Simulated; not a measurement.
# The cost of calculations on BSiH3OF

BSiH3OF has 7 atoms, and is taken here with a charge of −1 and with spin multiplicity 1. A run at the CCSD(T)/def2-TZVPPD level (216 basis functions) needed 2.0 min, on 2 threads of an Arm Neoverse V2. Every run below took under five minutes.

Neighbour distances include: Si–F 1.69 Å, B–Si 1.99 Å, B–O 1.40 Å, Si–H 1.53 Å. Single points, run with an electronic-structure code. Settings: def2-TZVPPD (216 functions). Each one ran with 2 threads of an Arm Neoverse V2.
- PBE-D4: 3.0 s; energy −491.04282 hartree
- r²SCAN-D4: 5.5 s; energy −491.28003 hartree
- B3LYP-D4: 4.7 s; energy −491.44237 hartree
- PBE0-D4: 4.0 s; energy −491.06974 hartree, HOMO–LUMO gap 2.92 eV
- ωB97M-V: 14 s; energy −491.31908 hartree
- CCSD(T) (8 frozen orbitals): 2.0 min; energy −490.61115 hartree, correlation energy −0.78471 hartree

With matching settings and hardware, r²SCAN-D4 took about 1.8 times as long as PBE-D4, ωB97M-V about 4.7 times and CCSD(T) about 39 times. The highest filled level lies above zero in at least one run, where the extra charge is then held only by the finite basis.

The CCSD(T) run was launched with `dft run in.yaml --threads 2 --pin off --events-out ev --progress --plain --max-ram 4352MiB`.

Each time is the wall time of a single run on a host shared with other jobs, which makes it rough. The times of the program are those of a development build of December 2026. Unless noted, its times include a search for a lower state from other starts. The results hold for the settings shown, and need not be converged.
